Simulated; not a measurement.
How long does CCSD(T) take for C3H10SSi?

C3H10SSi (SMILES CC(C)([SiH3])S) has 15 atoms, and is taken here as neutral and with spin multiplicity 1. A run at the CCSD(T)/def2-TZVPP level (317 basis functions) needed 5.5 s, on one NVIDIA H100 GPU and 2 threads of an AMD EPYC 7R13 (Zen 3). Every run below took under ten seconds.

Neighbour distances include: C–S 1.82 Å, Si–C 1.90 Å, C–C 1.53 Å, S–H 1.35 Å. Single points, computed with an electronic-structure code. Hardware for each run: one NVIDIA H100 GPU and 2 threads of an AMD EPYC 7R13 (Zen 3).

Method     Basis                       Energy (hartree)  Correlation energy (hartree)  HOMO–LUMO gap (eV)  Dipole (D)  Wall time  Notes
PBE-D4     def2-TZVPP (317 functions)  −807.59388        –                             4.85                1.72        4.4 s      also forces
r²SCAN-D4  def2-TZVPP (317 functions)  −807.95396        –                             5.42                1.80        4.5 s      also forces
B3LYP-D4   def2-TZVPP (317 functions)  −808.15165        –                             6.52                1.71        4.9 s      also forces
PBE0-D4    def2-TZVPP (317 functions)  −807.68124        –                             6.99                –           4.2 s
ωB97X-V    def2-TZVPP (317 functions)  −807.94724        –                             11.44               –           5.5 s
B2PLYP     def2-TZVPP (317 functions)  −807.71294        –                             –                   –           3.7 s      13 frozen orbitals
MP2        def2-QZVPP (611 functions)  −806.87723        −0.90305                      –                   –           6.0 s      13 frozen orbitals
CCSD(T)    def2-TZVPP (317 functions)  −806.89925        −0.95107                      –                   –           5.5 s      13 frozen orbitals

No ratio to PBE-D4/def2-TZVPP is drawn for the higher levels, because of different settings or a GPU on a shared host.

The CCSD(T)/def2-TZVPP run was launched with:
    dft run in.yaml --threads 2 --pin off --events-out ev --progress --plain --max-ram 22528MiB --backend cuda --devices 0, --max-vram 18GiB

Each time is the wall time of a single run on a shared host, where other jobs can slow it. Other jobs may have used the GPU too. The program was a development build of December 2026, and later builds may differ in speed. Unless noted, its times include a search for a lower state from other starts. Results belong to these settings; their convergence is not shown here.
